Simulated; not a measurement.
# GeAs at 13 levels of theory: results, times and hardware

GeAs has 2 atoms, and is taken here with a charge of +1 and with spin multiplicity 1. A run at the CCSD(T)/def2-QZVPP level (178 basis functions) took 62 s, on 1 thread of an Arm Neoverse V1. Every run below took under five minutes.

Neighbour distances: Ge–As 2.41 Å. Single points, run with an electronic-structure code.

| Method | Basis | Energy (hartree) | Correlation energy (hartree) | Wall time | Hardware | Notes |
| --- | --- | --- | --- | --- | --- | --- |
| BLYP | cc-pVTZ (86 functions) | −4312.73903 | – | 28 s | 1 thread, Arm Neoverse V1 | unrestricted |
| PBE | cc-pVTZ (86 functions) | −4311.96388 | – | 29 s | 1 thread, Arm Neoverse V1 | unrestricted |
| B97M-V | cc-pVTZ (86 functions) | −4311.79892 | – | 91 s | 1 thread, Arm Neoverse V1 | unrestricted |
| r²SCAN | cc-pVTZ (86 functions) | −4312.58470 | – | 69 s | 1 thread, Arm Neoverse V1 | unrestricted |
| HF | cc-pVTZ (86 functions) | −4309.35413 | – | 25 s | 1 thread, Arm Neoverse V1 | unrestricted |
| B3LYP | cc-pVTZ (86 functions) | −4312.70100 | – | 28 s | 1 thread, Arm Neoverse V1 | unrestricted |
| PBE0 | cc-pVTZ (86 functions) | −4312.07447 | – | 29 s | 1 thread, Arm Neoverse V1 | unrestricted |
| ωB97M-V | cc-pVTZ (86 functions) | −4312.37499 | – | 68 s | 1 thread, Arm Neoverse V1 | unrestricted |
| B2PLYP | cc-pVTZ (86 functions) | −4311.79000 | – | 24 s | 1 thread, Arm Neoverse V1 | 28 frozen orbitals; unrestricted |
| MP2 | cc-pVTZ (86 functions) | −4309.61386 | −0.30118 | 8.5 s | 1 thread, Arm Neoverse V1 | 18 frozen orbitals |
| RPA@PBE | cc-pVTZ (86 functions) | −4309.62550 | −0.31349 | 39 s | 1 thread, Arm Neoverse V1 | 28 frozen orbitals; unrestricted |
| CCSD(T) | cc-pVTZ (86 functions) | −4309.52013 | −0.20744 | 12 s | 1 thread, Arm Neoverse V1 | 28 frozen orbitals |
| CCSD(T) | def2-QZVPP (178 functions) | −4309.53528 | −0.21772 | 62 s | 1 thread, Arm Neoverse V1 | 28 frozen orbitals |
| full CI | cc-pVDZ (54 functions) | −4309.35083 | – | 23 s | 1 × NVIDIA H100 + 2 threads, AMD EPYC 7R13 (Zen 3) | 28 frozen orbitals |

No ratio to PBE/cc-pVTZ is drawn for the higher levels, because of different hardware or settings or searches for a lower state. ⟨S²⟩ of the unrestricted determinant reaches 1.02, against 0.00 for a pure spin state.

The CCSD(T)/def2-QZVPP run was launched with `dft run in.yaml --threads 1 --pin off --events-out ev --progress --plain --max-ram 2393MiB`.

Times are wall-clock times, each measured once on a host shared with other jobs, which makes it rough. Other jobs may have used the GPU too. The times of the program are those of a development build of December 2026. Unless noted, its times include a search for a lower state from other starts. Results belong to these settings; their convergence is not shown here.
